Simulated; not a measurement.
# What HF and r²SCAN cost for C5H5ClOSi

C5H5ClOSi (SMILES O=CC1=CC=C(Cl)[SiH2]1) has 13 atoms, and is taken here as neutral and with spin multiplicity 1. A run at the r²SCAN-D4/def2-SVP level (145 basis functions) finished in 8.1 s, on 2 threads of an Intel Xeon at 2.5 GHz (Skylake/Cascade Lake). Every run below took under ten seconds.

Neighbour distances include: C–Cl 1.71 Å, Si–C 1.89 to 1.91 Å, C–O 1.21 Å, C–C 1.35 to 1.45 Å. Single points, run with an electronic-structure code. Each one ran with 2 threads of an Intel Xeon at 2.5 GHz (Skylake/Cascade Lake).

| Method | Basis | Energy (hartree) | HOMO–LUMO gap (eV) | Wall time | Notes |
| --- | --- | --- | --- | --- | --- |
| r²SCAN-D4 | def2-SVP (145 functions) | −1017.77009 | 2.42 | 8.1 s | no search from other starts |
| HF | STO-3G (53 functions) | −1003.88874 | – | 2.2 s |  |

No cost ratio is given, since the runs differ in settings.

The r²SCAN-D4/def2-SVP run was launched with `dft run input.yaml --threads 2 --pin off --max-ram 5220MiB --events-out events.jsonl --progress --plain --runs-dir runs`.

Times are wall-clock times, each measured once on a shared host, where other jobs can slow it. The program was a development build of December 2026, and later builds may differ in speed. Unless noted, its times include a search for a lower state from other starts. The results hold for the settings shown, and need not be converged.
